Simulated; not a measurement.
# CH6GeS2 at 8 levels of theory: results, times and hardware

CH6GeS2 (SMILES SC[S][GeH3]) has 10 atoms, and is taken here as neutral and with spin multiplicity 1. A run at the CCSD(T)/def2-TZVPP level (247 basis functions) finished in 2.9 min, on 4 threads of an Arm Neoverse V1. Every run below took under five minutes.

Neighbour distances include: Ge–S 2.23 Å, C–S 1.81 Å, Ge–H 1.53 to 1.54 Å, S–H 1.35 Å. Single points, run with an electronic-structure code. Hardware for each run: 4 threads of an Arm Neoverse V1.

| Method | Basis | Energy (hartree) | Correlation energy (hartree) | HOMO–LUMO gap (eV) | Dipole (D) | Wall time | Notes |
| --- | --- | --- | --- | --- | --- | --- | --- |
| PBE-D4 | def2-TZVPP (247 functions) | −2914.43832 | – | 4.61 | 1.75 | 2.8 s | also forces |
| r²SCAN-D4 | def2-TZVPP (247 functions) | −2915.06147 | – | 5.13 | 1.84 | 6.0 s | also forces |
| B3LYP-D4 | def2-TZVPP (247 functions) | −2915.24969 | – | 6.27 | 1.77 | 6.0 s | also forces |
| PBE0-D4 | def2-TZVPP (247 functions) | −2914.56674 | – | 6.74 | – | 3.9 s |  |
| ωB97X-V | def2-TZVPP (247 functions) | −2914.82836 | – | 11.18 | – | 9.0 s |  |
| B2PLYP | def2-TZVPP (247 functions) | −2914.48229 | – | – | – | 6.5 s | 20 frozen orbitals |
| MP2 | def2-QZVPP (466 functions) | −2913.00196 | −1.10072 | – | – | 26 s | 20 frozen orbitals |
| CCSD(T) | def2-TZVPP (247 functions) | −2912.71655 | −0.88201 | – | – | 2.9 min | 20 frozen orbitals |

On like hardware and at like settings, r²SCAN-D4/def2-TZVPP took about 2.2 times as long as PBE-D4/def2-TZVPP, and B3LYP-D4/def2-TZVPP about 2.2 times. No ratio to PBE-D4/def2-TZVPP is drawn for the other higher levels, since the runs differ in settings.

The CCSD(T)/def2-TZVPP run was launched with `dft run in.yaml --threads 4 --pin off --events-out ev --progress --plain --max-ram 10444MiB`.

Times are wall-clock times, each measured once on a host shared with other jobs, which makes it rough. The times of the program are those of a development build of December 2026. Unless noted, its times include a search for a lower state from other starts. Results belong to these settings; their convergence is not shown here.
